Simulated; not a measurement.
# CaH2O2 at 6 levels of theory: results, times and hardware

CaH2O2 has 5 atoms, and is taken here as neutral and with spin multiplicity 1. A run at the CCSD(T)/def2-TZVPP level (126 basis functions) finished in 14 s, on 4 threads of an Intel Xeon 6975P-C (Granite Rapids), building on an earlier run. Every run below took under a minute.

Neighbour distances: Ca–O 2.21 Å, O–O 1.23 Å, Ca–H 2.03 Å. Single points, computed with an electronic-structure code. Settings: no search from other starts; started from an earlier run. Hardware for each run: 4 threads of an Intel Xeon 6975P-C (Granite Rapids).
- PBE-D4 (def2-TZVP, 110 functions; also forces): 0.60 s; energy −828.72707 hartree, dipole 0.41 D
- B97M-V (def2-TZVP, 110 functions): 1.6 s; energy −828.87746 hartree, HOMO–LUMO gap 0.06 eV
- r²SCAN-D4 (def2-TZVP, 110 functions): 1.4 s; energy −828.97549 hartree
- LC-ωPBE (def2-TZVP, 110 functions): 1.1 s; energy −828.80201 hartree, HOMO–LUMO gap 3.83 eV
- PBE0-D4 (def2-TZVP, 110 functions): 0.75 s; energy −828.72928 hartree, HOMO–LUMO gap 1.11 eV
- CCSD(T) (def2-TZVPP, 126 functions; 7 frozen orbitals): 14 s; energy −828.20234 hartree, correlation energy −0.76157 hartree

No ratio to PBE-D4/def2-TZVP is drawn for the higher levels, since the runs differ in settings.

The CCSD(T)/def2-TZVPP run was launched with `dft run in.yaml --threads 4 --pin off --events-out ev --progress --plain --max-ram 3916MiB`.

Each time is the wall time of a single run on a host shared with other jobs, which makes it rough. The times of the program are those of a development build of December 2026. The results hold for the settings shown, and need not be converged.
